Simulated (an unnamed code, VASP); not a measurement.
# The cost of calculations on Ga12As5P7

The system is an interface cell of composition Ga12As5P7. A run at the HSE06 level (24 atoms, 4×4×1 k mesh) needed 16 s in the unnamed code, on one NVIDIA GB200 GPU and 8 threads of an Arm Neoverse V2.

Cell: 24 atoms, edges of 3.846, 3.846 and 33.632 Å, angles of 90°. Single point with forces, populations and analysis of states, computed with the unnamed code. Settings: plane waves to 420 eV with PAW; a 4×4×1 k mesh; no spin polarisation. HSE06 took 16 s on one NVIDIA GB200 GPU and 8 threads of an Arm Neoverse V2. Result: gap 1.79 eV, largest force 0.031 eV/Å.

The cell is the same as above. Single point with forces and stress, computed with VASP 6.6.1. Settings: plane waves to 400 eV with PAW (As, Ga_d, P); a 6×6×1 k mesh; no spin polarisation; PBEsol with 1 MPI rank on an AMD EPYC (Zen 5). Result: gap 1.08 eV, largest force 0.025 eV/Å.

The HSE06 run was launched with `dft run in.yaml --threads 8 --pin off --max-ram 118750MiB --runs-dir r --events-out ev --progress --plain --backend cuda --devices 0, --max-vram 170GiB`.

Times are wall-clock times, each measured once on a shared host, where other jobs can slow it. Other jobs may have used the GPU too. The unnamed code was a development build of December 2026, and later builds may differ in speed. Gaps lie between the cell's highest filled and lowest empty level on the k mesh. The results hold for the settings shown, and need not be converged.
